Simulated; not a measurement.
# C2NSi: results and run times by method

C2NSi (SMILES [C-]#C[Si]#N) has 4 atoms, and is taken here with a charge of −1 and with spin multiplicity 1. A run at the r²SCAN-D4/def2-SVPD level (84 basis functions) needed 1.6 s, on 2 threads of an Arm Neoverse V1. Every run below took under ten seconds.

Neighbour distances: Si–N 1.57 Å, Si–C 1.80 Å, C–C 1.25 Å. Single points, run with an electronic-structure code. Each one ran with 2 threads of an Arm Neoverse V1.

| Method | Basis | Energy (hartree) | Wall time | Notes |
| --- | --- | --- | --- | --- |
| r²SCAN-D4 | def2-SVPD (84 functions) | −420.03433 | 1.6 s | no search from other starts |
| HF | STO-3G (24 functions) | −413.72477 | 0.08 s |  |

No ratio is drawn from the two times, since the runs differ in settings.

The r²SCAN-D4/def2-SVPD run was launched with `dft run input.yaml --threads 2 --pin off --max-ram 4350MiB --events-out events.jsonl --progress --plain --runs-dir runs`.

Each time is the wall time of a single run on a shared host, where other jobs can slow it. The program was a development build of December 2026, and later builds may differ in speed. Unless noted, its times include a search for a lower state from other starts. Results belong to these settings; their convergence is not shown here.
